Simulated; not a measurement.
# Timings for C2H6GeO: r²SCAN and ωB97

C2H6GeO (SMILES C=[C](O)[GeH3]) has 10 atoms, and is taken here as neutral and with spin multiplicity 3, which need not be its ground state. A run at the ωB97/aug-cc-pVDZ level (159 basis functions) took 37 s, on 4 threads of an Arm Neoverse V1. Every run below took under a minute.

Neighbour distances include: Ge–C 1.95 Å, C–O 1.36 Å, C–C 1.32 Å, Ge–H 1.49 Å. Single point, run with an electronic-structure code. Settings: def2-SVP (104 functions); unrestricted; no search from other starts. r²SCAN-D4 took 2.8 s on 2 threads of an Intel Xeon 6975P-C (Granite Rapids). Result: energy −2231.38524 hartree.

Another geometry was used too. Neighbour distances include: Ge–C 2.11 Å, C–O 1.16 Å, C–C 1.52 Å, Ge–H 1.42 to 1.44 Å. The geometry need not be a minimum. Single point, run with an electronic-structure code. Settings: aug-cc-pVDZ (159 functions); restricted open-shell; no search from other starts. ωB97 took 37 s on 4 threads of an Arm Neoverse V1. Result: energy −2231.90315 hartree.

The ωB97/aug-cc-pVDZ run was launched with `dft run in.yaml --threads 4 --pin off --events-out ev --progress --plain --max-ram 10444MiB`.

Each time is the wall time of a single run on a host shared with other jobs, which makes it rough. The program was a development build of December 2026, and later builds may differ in speed. Results belong to these settings; their convergence is not shown here.
